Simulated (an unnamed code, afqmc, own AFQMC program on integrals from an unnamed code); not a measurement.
How long does CCSDT(Q) take for CGeSi?

CGeSi has 3 atoms, and is taken here with a charge of +1 and with spin multiplicity 2. A run at the CCSDT(Q)/cc-pVTZ level (107 basis functions) took 29 s in the unnamed code, on one NVIDIA H100 GPU and 2 threads of an AMD EPYC 7R13 (Zen 3).

Neighbour distances: Ge–C 1.77 Å, Si–C 1.68 Å. Single points, computed with the unnamed code. Settings: cc-pVTZ (107 functions); unrestricted.

Method    Energy (hartree)  Correlation energy (hartree)  Wall time  Hardware                                            Notes
PBE       −2403.73307       –                             3.5 s      1 × NVIDIA H100 + 2 threads, AMD EPYC 7R13 (Zen 3)
B97M-V    −2403.77561       –                             8.5 s      1 × NVIDIA H100 + 2 threads, AMD EPYC 7R13 (Zen 3)
r²SCAN    −2404.17008       –                             6.0 s      1 × NVIDIA H100 + 2 threads, AMD EPYC 7R13 (Zen 3)  also forces
HF        −2401.85864       –                             18 s       1 thread, AMD EPYC 7R13 (Zen 3)
B3LYP     −2404.30389       –                             17 s       1 × NVIDIA H100 + 2 threads, AMD EPYC 7R13 (Zen 3)
PBE0      −2403.80044       –                             11 s       1 × NVIDIA H100 + 2 threads, AMD EPYC 7R13 (Zen 3)  also forces
ωB97M-V   −2404.10330       –                             12 s       1 × NVIDIA H100 + 2 threads, AMD EPYC 7R13 (Zen 3)  also forces
B2PLYP    −2403.67727       –                             7.5 s      1 × NVIDIA H100 + 2 threads, AMD EPYC 7R13 (Zen 3)  20 frozen orbitals
RPA@PBE   −2402.31432       −0.54937                      6.5 s      1 × NVIDIA H100 + 2 threads, AMD EPYC 7R13 (Zen 3)  20 frozen orbitals
CCSD(T)   −2402.17036       −0.31172                      33 s       1 × NVIDIA H100 + 2 threads, AMD EPYC 7R13 (Zen 3)  20 frozen orbitals; also forces
CCSDT(Q)  −2402.17308       −0.31443                      29 s       1 × NVIDIA H100 + 2 threads, AMD EPYC 7R13 (Zen 3)  20 frozen orbitals

No ratio to PBE is drawn for the higher levels, because of different settings or searches for a lower state. CCSDT(Q) lies 2.72 millihartree below CCSD(T).

The geometry is the same as above. Single points, run with afqmc (an in-house AFQMC program). Settings: cc-pVDZ (59 functions); unrestricted; 11 correlated electrons; integrals made beforehand.

Method      Energy (hartree)  Hardware                                            Notes
AFQMC/CISD  −2402.03220       1 thread, Intel Xeon at 2.6 GHz (Ice Lake)          phaseless, with the CISD trial state; statistical error 0.84 millihartree
AFQMC/CISD  −2402.03292       1 × NVIDIA H100 + 2 threads, AMD EPYC 7R13 (Zen 3)  phaseless, with the CISD trial state; statistical error 0.19 millihartree

Another geometry was used too. Neighbour distances: Ge–C 1.87 Å, Si–C 1.75 Å. Single points, computed with the unnamed code. Settings: cc-pVDZ (59 functions). Hardware for each run: 1 thread of an Arm Neoverse V2.

Method         Energy (hartree)  Correlation energy (hartree)  Wall time  Notes
PBE            −2403.64713       –                             20 s       unrestricted
MP2            −2402.01092       −0.23826                      12 s       15 frozen orbitals; unrestricted; density fitting
MRCISD+Q(9,9)  −2402.04260       –                             58 s       frozen core; restricted open-shell

No ratio to PBE is drawn for MP2 or MRCISD+Q(9,9), since the runs differ in settings.

The CCSDT(Q)/cc-pVTZ run was launched with:
    dft run in.yaml --threads 2 --pin off --events-out ev --progress --plain --max-ram 24576MiB --backend cuda --devices 0, --max-vram 18GiB

Times are wall-clock times, each measured once on a shared host, where other jobs can slow it. Other jobs may have used the GPU too. The unnamed code was a development build of December 2026, and later builds may differ in speed. Unless noted, its times include a search for a lower state from other starts. Results belong to these settings; their convergence is not shown here.
